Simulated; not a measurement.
# Sn4F6: results and run times by method

Sn4F6 has 10 atoms, and is taken here as neutral and with spin multiplicity 1. A run at the PBE0-D4/def2-TZVP level (386 basis functions) finished in 23 s, on 4 threads of an Arm Neoverse V2. Every run below took under a minute.

Neighbour distances: Sn–Sn 3.17 Å, Sn–F 2.10 to 2.31 Å. Single points, run with an electronic-structure code. Settings: def2-TZVP (386 functions); no search from other starts; core potential. Each one ran with 4 threads of an Arm Neoverse V2.

| Method | Energy (hartree) | HOMO–LUMO gap (eV) | Wall time | Notes |
| --- | --- | --- | --- | --- |
| PBE-D4 | −1456.37641 | 0.08 | 9.5 s | started from an earlier run |
| PBE0-D4 | −1456.36536 | 1.32 | 23 s |  |
| r²SCANh-D4 | −1456.91181 | 0.76 | 32 s | started from an earlier run |

No ratio to PBE-D4 is drawn for PBE0-D4 or r²SCANh-D4, because of different settings or a start from an earlier run.

The PBE0-D4 run was launched with `dft run in.yaml --threads 4 --pin off --events-out ev --progress --plain --max-ram 6963MiB`.

Each time is the wall time of a single run on a host shared with other jobs, which makes it rough. The times of the program are those of a development build of December 2026. Results belong to these settings; their convergence is not shown here.
